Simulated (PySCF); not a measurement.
How long does B3LYP take for C4H6BF?

C4H6BF (SMILES BC1=C(F)CC1) has 12 atoms, and is taken here as neutral and with spin multiplicity 1. An NMR calculation at the B3LYP/pcSseg-2 level (300 basis functions) needed 36 s in PySCF, on 1 thread of an Arm Neoverse V2.

Neighbour distances include: C–F 1.31 Å, C–C 1.36 to 1.56 Å, B–C 1.52 Å, C–H 1.10 Å. NMR calculations, computed with PySCF 2.14.0 (with in-house routines). Settings: pcSseg-2 (300 functions); density fitting. Each one ran with 1 thread of an Arm Neoverse V2.

Method  Mean C shielding (ppm)  Mean H shielding (ppm)  HOMO–LUMO gap (eV)  Wall time
OPBE    90.9                    27.28                   3.73                48 s
PBE     82.3                    27.23                   3.64                48 s
B3LYP   82.1                    27.54                   5.19                36 s
PBE0    88.1                    27.35                   5.60                36 s
WP04    74.5                    28.06                   4.81                38 s

On like hardware and at like settings, PBE0 took about 0.75 times as long as PBE. A ratio under one can come from fewer iterations or a quieter host.

Times are wall-clock times, each measured once on a host shared with other jobs, which makes it rough. The results hold for the settings shown, and need not be converged.
